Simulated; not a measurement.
How long does CCSD(T) take for TiH4O4?

TiH4O4 has 9 atoms, and is taken here as neutral and with spin multiplicity 1. A run at the CCSD(T)/def2-TZVP level (193 basis functions) took 3.4 min, on 2 threads of an Arm Neoverse V1, building on an earlier run. Every run below took under five minutes.

Neighbour distances: Ti–O 1.76 to 2.19 Å, O–O 1.47 Å, Ti–H 1.72 Å, O–H 0.97 to 0.99 Å. Single points, run with an electronic-structure code. Settings: def2-TZVP (193 functions); no search from other starts; started from an earlier run. Each run used 2 threads of an Arm Neoverse V1.

Method     Energy (hartree)  Correlation energy (hartree)  HOMO–LUMO gap (eV)  Wall time  Notes
BLYP-D4    −1152.98421       –                             3.79                3.5 s
revPBE-D4  −1152.80041       –                             3.84                3.5 s
B97M-V     −1152.65993       –                             4.34                13 s
r²SCAN-D4  −1152.79931       –                             4.27                7.0 s
HF         −1150.33555       –                             13.77               2.9 s
HSE06-D4   −1152.41281       –                             5.61                5.5 s
ωB97M-V    −1152.80179       –                             11.10               17 s
ωB97X-V    −1152.72186       –                             11.30               15 s
PBE-QIDH   −1152.24591       –                             –                   8.5 s      9 frozen orbitals
RPA@PBE    −1152.28961       −2.07785                      –                   7.5 s      9 frozen orbitals
CCSD(T)    −1151.76207       −1.42650                      –                   3.4 min    9 frozen orbitals

No ratio to BLYP-D4 is drawn for the higher levels, because of a start from an earlier run.

The CCSD(T) run was launched with:
    dft run in.yaml --threads 2 --pin off --events-out ev --progress --plain --max-ram 4352MiB

Each time is the wall time of a single run on a host shared with other jobs, which makes it rough. The program was a development build of December 2026, and later builds may differ in speed. The results hold for the settings shown, and need not be converged.
